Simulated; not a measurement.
# Tl3H3: results and run times by method

Tl3H3 has 6 atoms, and is taken here with a charge of −1 and with spin multiplicity 2. A run at the PBE0-D4/def2-TZVPD level (195 basis functions) took 13 s, on 4 threads of an Arm Neoverse N1, building on an earlier run. Every run below took under a minute.

Neighbour distances: Tl–Tl 3.41 to 3.49 Å, Tl–H 2.09 Å. No bond of normal length joins Tl3H, H and H, which come within 2.22 Å. Single points, computed with an electronic-structure code. Settings: def2-TZVPD (195 functions); unrestricted; no search from other starts; core potential; started from an earlier run. Hardware for each run: 4 threads of an Arm Neoverse N1.
- PBE-D4: 6.5 s; energy −519.51580 hartree
- r²SCAN-D4: 15 s; energy −519.64351 hartree
- PBE0-D4: 13 s; energy −519.39831 hartree

No ratio to PBE-D4 is drawn for r²SCAN-D4 or PBE0-D4, because of a start from an earlier run. The highest filled level lies above zero in at least one run, where the extra charge is then held only by the finite basis.

The PBE0-D4 run was launched with `dft run in.yaml --threads 4 --pin off --events-out ev --progress --plain --max-ram 3916MiB`.

Each time is the wall time of a single run on a host shared with other jobs, which makes it rough. The times of the program are those of a development build of December 2026. The results hold for the settings shown, and need not be converged.
